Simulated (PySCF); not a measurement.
# What BLYP and ωB97X cost for C2H4O2Ra

C2H4O2Ra has 9 atoms, and is taken here with a charge of +2 and with spin multiplicity 1. A run at the ωB97X level (116 basis functions) finished in 6.4 s in PySCF, on 2 threads of an Arm Neoverse V2, building on an earlier run.

Neighbour distances: Ra–O 2.68 Å, C–O 1.23 Å, C–H 1.11 Å. Single points with forces, computed with PySCF 2.14.0. Settings: Ra CRENBL with ECP78, O def2-SVP, C def2-SVP, H def2-SVP (116 functions); density fitting; started from an earlier run. Each run used 2 threads of an Arm Neoverse V2.

| Method | Energy (hartree) | HOMO–LUMO gap (eV) | Wall time |
| --- | --- | --- | --- |
| BLYP | −252.37427 | 3.69 | 5.0 s |
| M06-L | −252.42718 | 4.29 | 8.8 s |
| r²SCAN | −252.34987 | 4.28 | 8.3 s |
| ωB97X | −252.40992 | 11.14 | 6.4 s |

No ratio to BLYP is drawn for M06-L, r²SCAN or ωB97X, because of a start from an earlier run.

The ωB97X run was launched with `OMP_NUM_THREADS=2 python run.py`.

Times are wall-clock times, each measured once on a host shared with other jobs, which makes it rough. Results belong to these settings; their convergence is not shown here.
